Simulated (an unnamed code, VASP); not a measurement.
# CsAlN4H8: results and run times by method

The system is a periodic cell of composition CsAlN4H8. A run at the HSE06 level (28 atoms, 2×2×3 k mesh) finished in 52 min in VASP, with 1 MPI rank on an Intel Xeon Platinum 8488C (Sapphire Rapids).

Cell: 28 atoms, space group P4/n, edges of 7.579, 7.579 and 5.375 Å, angles of 90°, 11.03 Å³ per atom. Single points with forces, stress and field gradients, computed with VASP 6.6.1. Settings: plane waves to 520 eV with PAW (Al, Cs_sv, H, N); no spin polarisation.

| Method | k mesh | Gap (eV) | Pressure (GPa) | Largest force (eV/Å) | Wall time | Hardware | Notes |
| --- | --- | --- | --- | --- | --- | --- | --- |
| PBE | 4×4×5 | 3.21 | 0.4 | 0.013 | 8.3 min | 1 × NVIDIA H100 + 1 MPI rank, AMD EPYC 7R13 (Zen 3) |  |
| HSE06 | 2×2×3 | 4.59 | −1.6 | 0.367 | 52 min | 1 MPI rank, Intel Xeon Platinum 8488C (Sapphire Rapids) | PRECFOCK = Fast |

No ratio is drawn from the two times, since the runs differ in hardware and settings. The time of HSE06 includes a first step with PBE, which took 2.0 min. A busy host probably lengthened the run of PBE.

The cell is the same as above. Single points with forces, stress, populations and field gradients, run with the unnamed code. Settings: no spin polarisation. Each one ran with 1 thread of an Arm Neoverse V1.

| Method | Basis | k mesh | Gap (eV) | Pressure (GPa) | Largest force (eV/Å) | Notes |
| --- | --- | --- | --- | --- | --- | --- |
| r²SCAN | PAW, 500 eV | 4×4×5 | 3.73 | −1.8 | 0.308 |  |
| HSE06 | PAW, 420 eV | 2×2×3 | 4.60 | −1.5 | 0.398 | also fields on a grid |

Each step of the HSE06 (VASP) run was launched with `mpirun -np 1 vasp_std > vasp.out`.

Times are wall-clock times, each measured once on a host shared with other jobs, which makes it rough. Other jobs may have used the GPU too. The unnamed code was a development build of December 2026. Gaps are read on the k mesh, which can miss the band edges. The results hold for the settings shown, and need not be converged.
